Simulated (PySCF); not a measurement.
# Timings for C3H11AsOSi: PBE0 and B3LYP

C3H11AsOSi (SMILES CCO[SiH2][AsH]C) has 17 atoms, and is taken here as neutral and with spin multiplicity 1. A TDDFT calculation at the B3LYP/def2-SVPD level (233 basis functions) finished in 36 s in PySCF, on 1 thread of an Arm Neoverse V1.

Neighbour distances include: Si–As 2.31 Å, C–As 1.98 Å, Si–O 1.62 Å, C–O 1.40 Å. TDDFT calculations with polarisability, run with PySCF 2.14.0 (with in-house routines). Settings: def2-SVPD (233 functions); density fitting. Each one ran with 1 thread of an Arm Neoverse V1.
- B3LYP (6 singlets and 5 triplets; Tamm–Dancoff): 36 s; lowest singlet excitation 5.75 eV, HOMO–LUMO gap 6.56 eV
- PBE0 (6 singlets and 2 triplets): 42 s; lowest singlet excitation 5.82 eV, HOMO–LUMO gap 6.97 eV

No cost ratio is given, since the runs differ in settings.

Times are wall-clock times, each measured once on a shared host, where other jobs can slow it. The results hold for the settings shown, and need not be converged.
